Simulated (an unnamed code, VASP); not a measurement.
# How long does r²SCANh take for CdGe3?

The system is a crystal of composition CdGe3. A run at the r²SCANh-D4 level (4 atoms, 5×5×5 k mesh) finished in 5.3 min in the unnamed code, on 2 threads of an Intel Xeon Platinum 8175M (Skylake).

Starting cell: 4 atoms, space group I4/mmm, edges of 5.428 Å, angles of 133.7°, 133.7° and 67.6°, 20.55 Å³ per atom. Relaxation of cell and atoms, run with VASP 6.6.1. Settings: plane waves to 600 eV with PAW (Cd, Ge_d); a 14×14×14 k mesh; no spin polarisation; PBE. Result: relaxed volume 20.63 Å³/atom, no gap.

Another cell: 4 atoms, edges of 5.566, 5.495 and 5.461 Å, angles of 134.6°, 134.6° and 66.1°, 20.82 Å³ per atom. Single point with forces and stress, run with the unnamed code. Settings: plane waves to 500 eV with PAW; a 5×5×5 k mesh; no spin polarisation. r²SCANh-D4 took 5.3 min on 2 threads of an Intel Xeon Platinum 8175M (Skylake). Result: no gap, pressure −3.9 GPa, largest force 0.018 eV/Å.

The r²SCANh-D4 run was launched with `dft run input.yaml --threads 2 --pin off --max-ram 5632MiB --backend cpu --events-out ev --progress --plain --runs-dir out`.

Each time is the wall time of a single run on a shared host, where other jobs can slow it. The times of the unnamed code are those of a development build of December 2026. Results belong to these settings; their convergence is not shown here.
